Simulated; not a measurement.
# The cost of calculations on Ge24H

The system is a supercell of composition Ge24H with a charge of +1 per cell. A run at the HSE06 level (25 atoms, 1×1×1 shifted k mesh) finished in 16 s, on one NVIDIA H100 GPU and 4 threads of an AMD EPYC 7R13 (Zen 3). Every run below took under a minute.

Cell: 25 atoms, edges of 8.026, 8.026 and 12.040 Å, angles of 60°, 21.94 Å³ per atom. Single point with forces, populations and analysis of states, computed with an electronic-structure code. Settings: plane waves to 420 eV with PAW; a 1×1×1 shifted k mesh; no spin polarisation; symmetry off. HSE06 took 16 s on one NVIDIA H100 GPU and 4 threads of an AMD EPYC 7R13 (Zen 3). Result: largest force 0.167 eV/Å.

At one k point in this cell, the results of HSE06 may be off.

Starting cell: 25 atoms, edges of 8.026, 8.026 and 12.040 Å, angles of 60°, 21.94 Å³ per atom. Its atoms' positions may differ from those above. Relaxation of the atoms, computed with an electronic-structure code. Further output: populations. Settings: plane waves to 420 eV with PAW; a 1×1×1 shifted k mesh; no spin polarisation; symmetry off. PBEsol took 15 s on one NVIDIA H100 GPU and 4 threads of an AMD EPYC 7R13 (Zen 3). Result: gap 1.11 eV.

The HSE06 run was launched with `dft run in.yaml --threads 4 --pin off --max-ram 61750MiB --runs-dir r --events-out ev --progress --plain --backend cuda --devices 0, --max-vram 37GiB`.

Each time is the wall time of a single run on a host shared with other jobs, which makes it rough. Other jobs may have used the GPU too. The program was a development build of December 2026, and later builds may differ in speed. Gaps lie between the cell's highest filled and lowest empty level on the k mesh. The 1×1×1 mesh is coarse, and a denser one would cost more. Results belong to these settings; their convergence is not shown here.
